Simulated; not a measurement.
# The cost of calculations on CH4AlClO

CH4AlClO (SMILES O[CH2][AlH][Cl]) has 8 atoms, and is taken here as neutral and with spin multiplicity 1. A run at the CCSD(T)/def2-TZVPP level (202 basis functions) took 38 s, on 2 threads of an Intel Xeon at 2.6 GHz.

Neighbour distances include: Al–Cl 2.11 Å, Al–C 1.96 Å, C–O 1.42 Å, Al–H 1.58 Å. Single points, run with an electronic-structure code. Hardware for each run: 2 threads of an Intel Xeon at 2.6 GHz.

| Method | Basis | Energy (hartree) | Correlation energy (hartree) | HOMO–LUMO gap (eV) | Dipole (D) | Wall time | Notes |
| --- | --- | --- | --- | --- | --- | --- | --- |
| LDA | def2-TZVPP (202 functions) | −815.02163 | – | 3.87 | – | 1.2 s |  |
| BLYP-D4 | def2-TZVPP (202 functions) | −818.46160 | – | 4.00 | – | 2.1 s |  |
| B97M-V | def2-TZVPP (202 functions) | −818.28622 | – | 4.58 | – | 7.0 s |  |
| r²SCAN-D4 | def2-TZVPP (202 functions) | −818.36579 | – | 4.62 | 1.60 | 3.9 s | also forces |
| CAM-B3LYP-D4 | def2-TZVPP (202 functions) | −818.46242 | – | 8.59 | – | 3.0 s |  |
| HSE06-D4 | def2-TZVPP (202 functions) | −818.07305 | – | 5.48 | – | 2.8 s |  |
| PBE0-D4 | def2-TZVPP (202 functions) | −818.09290 | – | 6.26 | – | 2.7 s |  |
| B2PLYP | def2-TZVPP (202 functions) | −818.15164 | – | – | – | 4.4 s | 12 frozen orbitals |
| MP2 | def2-QZVPP (374 functions) | −817.35952 | −0.73699 | – | – | 15 s | 12 frozen orbitals |
| RPA@PBE | def2-TZVPP (202 functions) | −817.66987 | −1.11982 | – | – | 4.2 s | 12 frozen orbitals |
| CCSD(T) | def2-TZVPP (202 functions) | −817.34331 | −0.74625 | – | – | 38 s | 12 frozen orbitals |

With matching settings and hardware, B2PLYP/def2-TZVPP took about 3.5 times as long as LDA/def2-TZVPP, RPA@PBE/def2-TZVPP about 3.4 times and CCSD(T)/def2-TZVPP about 30 times. No ratio to LDA/def2-TZVPP is drawn for r²SCAN-D4/def2-TZVPP or MP2/def2-QZVPP, since the runs differ in settings.

The CCSD(T)/def2-TZVPP run was launched with `dft run in.yaml --threads 2 --pin off --events-out ev --progress --plain --max-ram 4352MiB`.

Times are wall-clock times, each measured once on a shared host, where other jobs can slow it. The times of the program are those of a development build of December 2026. Unless noted, its times include a search for a lower state from other starts. The results hold for the settings shown, and need not be converged.
